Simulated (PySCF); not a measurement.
# C4H7 at 6 levels of theory: results, times and hardware

C4H7 (SMILES C=CC[CH2-]) has 11 atoms, and is taken here with a charge of −1 and with spin multiplicity 1. A run at the B3LYP-D3(BJ)/ma-def2-TZVP level (182 basis functions) needed 4.8 s in PySCF, on 1 thread of an Arm Neoverse V2.

Neighbour distances: C–C 1.35 to 1.52 Å, C–H 1.10 to 1.11 Å. Single points, computed with PySCF 2.14.0 (with in-house routines). Settings: ma-def2-TZVP (182 functions); density fitting. Each run used 1 thread of an Arm Neoverse V2.

| Method | Energy (hartree) | HOMO–LUMO gap (eV) | Wall time |
| --- | --- | --- | --- |
| OPBE | −156.53925 | 0.71 | 12 s |
| PBE-D3(BJ) | −156.39763 | 0.95 | 12 s |
| TPSS-D3(BJ) | −156.64857 | 0.99 | 19 s |
| B3LYP-D3(BJ) | −156.63140 | 1.77 | 4.8 s |
| B97-2 | −156.54782 | 1.90 | 4.7 s |
| PBE0-D3(BJ) | −156.41203 | 2.08 | 5.4 s |

On like hardware and at like settings, PBE0-D3(BJ) took about 0.47 times as long as PBE-D3(BJ). A ratio under one can come from fewer iterations or a quieter host. No ratio to PBE-D3(BJ) is drawn for TPSS-D3(BJ), since the runs differ in settings. The highest filled level lies above zero in at least one run, where the extra charge is then held only by the finite basis.

Times are wall-clock times, each measured once on a shared host, where other jobs can slow it. Results belong to these settings; their convergence is not shown here.
